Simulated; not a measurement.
# The cost of calculations on Li4ZrZn3

The system is a crystal of composition Li4ZrZn3. A run at the r²SCAN level (8 atoms, 10×10×2 k mesh) took 31 s, on 1 thread of an Arm Neoverse V2. Every run below took under a minute.

Cell: 8 atoms, space group P4/mmm, edges of 2.889, 2.889 and 15.624 Å, angles of 90°, 16.30 Å³ per atom. Single points with forces and stress, computed with an electronic-structure code. Settings: no spin polarisation. Each run used 1 thread of an Arm Neoverse V2.

| Method | Basis | k mesh | Gap (eV) | Pressure (GPa) | Largest force (eV/Å) | Wall time |
| --- | --- | --- | --- | --- | --- | --- |
| PBE | PAW, 420 eV | 8×8×2 | none | 0.0 | 0.039 | 10 s |
| r²SCAN | PAW, 500 eV | 10×10×2 | none | −0.9 | 0.088 | 31 s |

No cost ratio is given, since the runs differ in settings.

The r²SCAN run was launched with `dft run input.yaml --threads 1 --pin off --max-ram 2560MiB --backend cpu --events-out ev --progress --plain --runs-dir out`.

Times are wall-clock times, each measured once on a shared host, where other jobs can slow it. The times of the program are those of a development build of December 2026. The results hold for the settings shown, and need not be converged.
